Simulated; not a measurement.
# LiBeB3H4 at 2 levels of theory: results, times and hardware

LiBeB3H4 has 9 atoms, and is taken here as neutral and with spin multiplicity 3, which need not be its ground state. A run at the PBE0/def2-TZVPD level (186 basis functions) finished in 40 s, on 2 threads of an Arm Neoverse V2.

Neighbour distances include: B–B 1.57 to 1.61 Å, Be–B 1.83 to 1.90 Å, Li–B 2.12 Å, B–H 1.21 to 1.22 Å. Single point, run with an electronic-structure code. Settings: def2-TZVPD (186 functions); unrestricted. PBE0 took 40 s on 2 threads of an Arm Neoverse V2. Result: energy −98.93721 hartree.

Another geometry was used too. Neighbour distances include: B–B 1.58 to 1.62 Å, Be–B 1.86 Å, Li–B 2.07 to 2.14 Å, B–H 1.18 to 1.23 Å. Single point, computed with an electronic-structure code. Settings: def2-SVP (80 functions); unrestricted; no search from other starts. r²SCAN-D4 took 3.9 s on 2 threads of an Arm Neoverse V2. Result: energy −98.92534 hartree.

The PBE0/def2-TZVPD run was launched with `dft run input.yaml --threads 2 --pin off --max-ram 4350MiB --events-out events.jsonl --progress --plain --runs-dir runs`.

Each time is the wall time of a single run on a shared host, where other jobs can slow it. The times of the program are those of a development build of December 2026. Unless noted, its times include a search for a lower state from other starts. Results belong to these settings; their convergence is not shown here.
